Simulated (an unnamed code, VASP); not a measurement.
# SrMgH4: results and run times by method

The system is a crystal of composition SrMgH4. A relaxation of cell and atoms at the r²SCAN+rVV10 level (6 atoms, 6×6×4 k mesh) needed 12 min in VASP, with 1 MPI rank on an AMD EPYC (Zen 5).

Starting cell: 6 atoms, space group P4/mmm, edges of 3.682, 3.682 and 5.382 Å, angles of 90°, 12.16 Å³ per atom. Relaxation of cell and atoms, computed with VASP 6.6.1. Settings: plane waves to 660 eV with PAW (H, Mg, Sr_sv); a 6×6×4 k mesh; no spin polarisation. r²SCAN+rVV10 took 12 min with 1 MPI rank on an AMD EPYC (Zen 5). Result: relaxed volume 12.34 Å³/atom, no gap.

The time of r²SCAN+rVV10 includes a first relaxation with PBE, which took 79 s.

Starting cell: 6 atoms, edges of 3.728, 3.724 and 5.357 Å, angles of 90.1°, 87.6° and 90.3°, 12.38 Å³ per atom. Relaxation of cell and atoms, run with the unnamed code. Further output: fields on a grid. Settings: plane waves to 420 eV with PAW; a 6×6×4 k mesh; no spin polarisation. PBEsol result: relaxed volume 13.17 Å³/atom, gap 0.55 eV.

Each step of the r²SCAN+rVV10 run was launched with `mpirun -np 1 vasp_std > vasp.out`.

Each time is the wall time of a single run on a shared host, where other jobs can slow it. The unnamed code was a development build of December 2026. Gaps are read on the k mesh, which can miss the band edges. Results belong to these settings; their convergence is not shown here.
